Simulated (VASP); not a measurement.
# Timings for Li3HTe: PBE and r²SCAN

The system is a crystal of composition Li3HTe. A relaxation of cell and atoms at the r²SCAN level (5 atoms, 6×6×6 k mesh) took 3.7 min in VASP, with 1 MPI rank on an Intel Xeon Platinum 8259CL (Cascade Lake). Every run below took under five minutes.

Starting cell: 5 atoms, space group Pm-3m, edges of 4.192 Å, angles of 90°, 14.74 Å³ per atom. Relaxations of cell and atoms, computed with VASP 6.6.1. Settings: plane waves to 600 eV with PAW (H, Li_sv, Te); a 6×6×6 k mesh; no spin polarisation.

| Method | Relaxed volume (Å³/atom) | Gap (eV) | Wall time | Hardware |
| --- | --- | --- | --- | --- |
| PBE-D3(BJ) | 13.48 | 2.92 | 52 s | 1 MPI rank, Intel Xeon Platinum 8488C (Sapphire Rapids) |
| r²SCAN | 14.64 | 3.52 | 3.7 min | 1 MPI rank, Intel Xeon Platinum 8259CL (Cascade Lake) |

No cost ratio is given, since the runs differ in hardware and settings. The cell relaxes to 14.64 Å³ per atom with r²SCAN, against 13.48 with PBE-D3(BJ). The time of r²SCAN includes a first step with PBE, which took 14 s.

Each step of the r²SCAN run was launched with `mpirun -np 1 vasp_std > vasp.out`.

Each time is the wall time of a single run on a host shared with other jobs, which makes it rough. Gaps are read on the k mesh, which can miss the band edges. The results hold for the settings shown, and need not be converged.
